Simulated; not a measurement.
# TiOCl3: results and run times by method

TiOCl3 has 5 atoms, and is taken here as neutral and with spin multiplicity 2. A run at the MP2/def2-SVP level (99 basis functions) took 16 s, on 1 thread of an Arm Neoverse V2. Every run below took under a minute.

Neighbour distances: Ti–Cl 2.19 to 2.20 Å, Ti–O 1.75 Å. Single points, run with an electronic-structure code. Settings: def2-SVP (99 functions); unrestricted. Hardware for each run: 1 thread of an Arm Neoverse V2.
- PBE: 30 s; energy −2304.02140 hartree
- HF: 16 s; energy −2301.31476 hartree
- B3LYP: 19 s; energy −2304.91344 hartree
- MP2 (21 frozen orbitals): 16 s; energy −2302.17478 hartree, correlation energy −0.86002 hartree

No ratio to PBE is drawn for B3LYP or MP2, because of searches for a lower state.

The MP2 run was launched with `dft run in.yaml --threads 1 --pin off --max-ram 3480MiB --events-out events.jsonl --progress --plain --runs-dir runs`.

Times are wall-clock times, each measured once on a shared host, where other jobs can slow it. The program was a development build of December 2026, and later builds may differ in speed. Unless noted, its times include a search for a lower state from other starts. Results belong to these settings; their convergence is not shown here.
